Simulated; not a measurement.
C2H6GaNS: results and run times by method

C2H6GaNS (SMILES C[N]1C[S][GaH]1) has 11 atoms, and is taken here as neutral and with spin multiplicity 1. A run at the CCSD(T)/def2-TZVPP level (267 basis functions) needed 4.3 min, on 4 threads of an Arm Neoverse V2.

Neighbour distances include: Ga–S 2.21 Å, Ga–N 1.83 Å, C–S 1.84 Å, C–N 1.43 to 1.44 Å. Single points, run with an electronic-structure code. Each run used 4 threads of an Arm Neoverse V2.

Method        Basis                       Energy (hartree)  Correlation energy (hartree)  HOMO–LUMO gap (eV)  Dipole (D)  Wall time  Notes
BLYP-D4       def2-TZVPP (267 functions)  −2457.72770       –                             3.74                –           2.6 s
revPBE-D4     def2-TZVPP (267 functions)  −2457.47932       –                             3.84                –           2.6 s
B97M-V        def2-TZVPP (267 functions)  −2457.22582       –                             4.16                –           13 s
r²SCAN-D4     def2-TZVPP (267 functions)  −2457.58887       –                             4.25                2.24        6.0 s      also forces
CAM-B3LYP-D4  def2-TZVPP (267 functions)  −2457.76675       –                             7.92                –           4.5 s
HSE06-D4      def2-TZVPP (267 functions)  −2457.14445       –                             4.96                –           4.4 s
PBE0-D4       def2-TZVPP (267 functions)  −2457.16036       –                             5.72                –           4.1 s
B2PLYP        def2-TZVPP (267 functions)  −2457.09194       –                             –                   –           7.5 s      17 frozen orbitals
MP2           def2-QZVPP (510 functions)  −2455.84122       −1.25208                      –                   –           27 s       17 frozen orbitals
RPA@PBE       def2-TZVPP (267 functions)  −2455.99208       −1.53833                      –                   –           6.5 s      17 frozen orbitals
CCSD(T)       def2-TZVPP (267 functions)  −2455.56216       −1.03064                      –                   –           4.3 min    17 frozen orbitals

At the same numerical settings on the same kind of machine, B2PLYP/def2-TZVPP took about 2.9 times as long as BLYP-D4/def2-TZVPP, RPA@PBE/def2-TZVPP about 2.5 times and CCSD(T)/def2-TZVPP about 100 times. No ratio to BLYP-D4/def2-TZVPP is drawn for r²SCAN-D4/def2-TZVPP or MP2/def2-QZVPP, since the runs differ in settings.

The CCSD(T)/def2-TZVPP run was launched with:
    dft run in.yaml --threads 4 --pin off --events-out ev --progress --plain --max-ram 10444MiB

Times are wall-clock times, each measured once on a shared host, where other jobs can slow it. The program was a development build of December 2026, and later builds may differ in speed. Unless noted, its times include a search for a lower state from other starts. The results hold for the settings shown, and need not be converged.
